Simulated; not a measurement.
# C2H6ClNSi at 8 levels of theory: results, times and hardware

C2H6ClNSi (SMILES C=N[SiH](C)Cl) has 11 atoms, and is taken here as neutral and with spin multiplicity 1. A run at the CCSD(T)/def2-TZVPP level (261 basis functions) needed 2.4 min, on 4 threads of an Arm Neoverse V2. Every run below took under five minutes.

Neighbour distances include: Si–Cl 2.07 Å, Si–N 1.73 Å, Si–C 1.85 Å, C–N 1.26 Å. Single points, run with an electronic-structure code. Each run used 4 threads of an Arm Neoverse V2.

| Method | Basis | Energy (hartree) | Correlation energy (hartree) | HOMO–LUMO gap (eV) | Dipole (D) | Wall time | Notes |
| --- | --- | --- | --- | --- | --- | --- | --- |
| PBE-D4 | def2-TZVPP (261 functions) | −883.90083 | – | 3.77 | 1.06 | 2.2 s | also forces |
| r²SCAN-D4 | def2-TZVPP (261 functions) | −884.27487 | – | 4.26 | 1.10 | 4.2 s | also forces |
| B3LYP-D4 | def2-TZVPP (261 functions) | −884.46572 | – | 5.81 | 1.06 | 4.2 s | also forces |
| PBE0-D4 | def2-TZVPP (261 functions) | −883.97963 | – | 6.28 | – | 2.7 s |  |
| ωB97X-V | def2-TZVPP (261 functions) | −884.25473 | – | 11.04 | – | 7.5 s |  |
| B2PLYP | def2-TZVPP (261 functions) | −884.04272 | – | – | – | 5.5 s | 13 frozen orbitals |
| MP2 | def2-QZVPP (491 functions) | −883.19663 | −0.90880 | – | – | 20 s | 13 frozen orbitals |
| CCSD(T) | def2-TZVPP (261 functions) | −883.19350 | −0.93387 | – | – | 2.4 min | 13 frozen orbitals |

With matching settings and hardware, r²SCAN-D4/def2-TZVPP took about 1.9 times as long as PBE-D4/def2-TZVPP, and B3LYP-D4/def2-TZVPP about 1.9 times. No ratio to PBE-D4/def2-TZVPP is drawn for the other higher levels, since the runs differ in settings.

The CCSD(T)/def2-TZVPP run was launched with `dft run in.yaml --threads 4 --pin off --events-out ev --progress --plain --max-ram 10444MiB`.

Times are wall-clock times, each measured once on a shared host, where other jobs can slow it. The program was a development build of December 2026, and later builds may differ in speed. Unless noted, its times include a search for a lower state from other starts. The results hold for the settings shown, and need not be converged.
